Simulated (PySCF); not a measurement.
# Timings for B3N3H5F: BLYP, PBE0 and more

B3N3H5F (SMILES FB1NBNBN1) has 12 atoms, and is taken here as neutral and with spin multiplicity 1. An NMR calculation at the PBE0/pcSseg-1 level (144 basis functions) needed 10 s in PySCF, on 1 thread of an Arm Neoverse V1. Every run below took under a minute.

Neighbour distances: B–F 1.34 Å, B–N 1.42 to 1.43 Å, N–H 1.01 Å, B–H 1.21 Å. NMR calculations, run with PySCF 2.14.0 (with in-house routines). Settings: pcSseg-1 (144 functions); density fitting. Each one ran with 1 thread of an Arm Neoverse V1.
- BLYP: 17 s; mean H shielding 26.52 ppm, HOMO–LUMO gap 6.14 eV
- BP86: 17 s; mean H shielding 26.32 ppm, HOMO–LUMO gap 6.19 eV
- B97-2: 11 s; mean H shielding 26.63 ppm, HOMO–LUMO gap 8.17 eV
- LC-ωPBE: 21 s; mean H shielding 26.52 ppm, HOMO–LUMO gap 13.46 eV
- PBE0: 10 s; mean H shielding 26.39 ppm, HOMO–LUMO gap 8.44 eV

At the same numerical settings on the same kind of machine, PBE0 took about 0.60 times as long as BLYP. A ratio under one can come from fewer iterations or a quieter host.

Times are wall-clock times, each measured once on a host shared with other jobs, which makes it rough. Results belong to these settings; their convergence is not shown here.
